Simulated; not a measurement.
# TaVFe at 3 levels of theory: results, times and hardware

The system is a crystal of composition TaVFe. A relaxation of cell and atoms at the r²SCAN level (12 atoms, 6×6×4 k mesh) finished in 8.3 min, on 4 threads of an Intel Xeon 6975P-C (Granite Rapids).

Starting cell: 12 atoms, space group Cm, edges of 5.024, 5.024 and 8.164 Å, angles of 90°, 90° and 120°, 14.87 Å³ per atom. Relaxations of cell and atoms, run with an electronic-structure code. Settings: a 6×6×4 k mesh.
- PBE (plane waves to 420 eV with PAW; no spin polarisation): 3.0 min on 4 threads of an Intel Xeon Platinum 8259CL (Cascade Lake); relaxed volume 13.92 Å³/atom, no gap
- PBEsol (plane waves to 420 eV with PAW; spin-polarised; also populations): 5.4 min on 4 threads of an Intel Xeon 6975P-C (Granite Rapids); relaxed volume 13.47 Å³/atom, no gap, net moment 1.76 μB
- r²SCAN (plane waves to 500 eV with PAW; spin-polarised; also populations): 8.3 min on 4 threads of an Intel Xeon 6975P-C (Granite Rapids); relaxed volume 14.13 Å³/atom, no gap, net moment 6.11 μB

No ratio to PBE is drawn for r²SCAN, since the runs differ in hardware and settings.

The r²SCAN run was launched with `dft run input.yaml --threads 4 --pin off --max-ram 10240MiB --backend cpu --events-out ev --progress --plain --runs-dir out`.

Times are wall-clock times, each measured once on a shared host, where other jobs can slow it. The times of the program are those of a development build of December 2026. With spin, its times can include a search for a lower state. Some runs may not have reached the lowest state. The results hold for the settings shown, and need not be converged.
